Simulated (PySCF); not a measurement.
# C2EuN2: results and run times by method

C2EuN2 has 5 atoms, and is taken here as neutral and with spin multiplicity 1. A run at the M06-L level (87 basis functions) finished in 7.4 s in PySCF, on 2 threads of an Arm Neoverse N1, building on an earlier run. Every run below took under ten seconds.

Neighbour distances: Eu–N 2.48 Å, Eu–C 2.73 Å, C–N 1.19 Å. Single points with forces, run with PySCF 2.14.0. Settings: Eu lcecp-0-SVP with ECP53, N def2-SVP, C def2-SVP (87 functions); density fitting; 7 f electrons in the core, outside the multiplicity; started from an earlier run. Each one ran with 2 threads of an Arm Neoverse N1.
- BLYP: 5.5 s; energy −214.89382 hartree, HOMO–LUMO gap 3.65 eV, dipole 1.94 D
- revPBE: 5.2 s; energy −214.94603 hartree, HOMO–LUMO gap 3.74 eV, dipole 1.97 D
- M06-L: 7.4 s; energy −214.94363 hartree, HOMO–LUMO gap 4.73 eV, dipole 2.19 D
- HF: 2.8 s; energy −213.53248 hartree, HOMO–LUMO gap 11.70 eV, dipole 2.92 D

No ratio to BLYP is drawn for M06-L, because of a start from an earlier run.

The M06-L run was launched with `OMP_NUM_THREADS=2 python run.py`.

Times are wall-clock times, each measured once on a shared host, where other jobs can slow it. Results belong to these settings; their convergence is not shown here.
